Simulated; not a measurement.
# CH3FGa: results and run times by method

CH3FGa (SMILES [CH2][GaH][F]) has 6 atoms, and is taken here as neutral and with spin multiplicity 2. A run at the CCSD(T)/def2-SVP level (75 basis functions) finished in 39 s, on 1 thread of an AMD EPYC (Zen 3). Every run below took under a minute.

Neighbour distances: Ga–F 1.76 Å, Ga–C 1.92 Å, Ga–H 1.56 Å, C–H 1.10 Å. Single points, computed with an electronic-structure code. Settings: unrestricted. Each one ran with 1 thread of an AMD EPYC (Zen 3).
- PBE0 (def2-TZVPD, 158 functions; also forces): 13 s; energy −2064.24452 hartree, dipole 2.71 D
- MP2 (def2-TZVPP, 152 functions; 11 frozen orbitals): 17 s; energy −2062.98249 hartree, correlation energy −0.62129 hartree
- CCSD(T) (def2-SVP, 75 functions; 11 frozen orbitals): 39 s; energy −2062.48027 hartree, correlation energy −0.54062 hartree

No ratio to PBE0/def2-TZVPD is drawn for MP2/def2-TZVPP or CCSD(T)/def2-SVP, since the runs differ in settings.

Another geometry was used too. Neighbour distances: Ga–F 1.74 Å, Ga–C 1.97 Å, Ga–H 1.54 Å, C–H 1.08 to 1.09 Å. Single point, computed with an electronic-structure code. Settings: def2-SVP (75 functions); unrestricted; no search from other starts. r²SCAN-D4 took 6.3 s on 1 thread of an AMD EPYC (Zen 3). Result: energy −2064.15162 hartree.

The CCSD(T)/def2-SVP run was launched with `dft run input.yaml --threads 1 --pin off --max-ram 2610MiB --events-out events.jsonl --progress --plain --runs-dir runs`.

Each time is the wall time of a single run on a shared host, where other jobs can slow it. The times of the program are those of a development build of December 2026. Unless noted, its times include a search for a lower state from other starts. The results hold for the settings shown, and need not be converged.
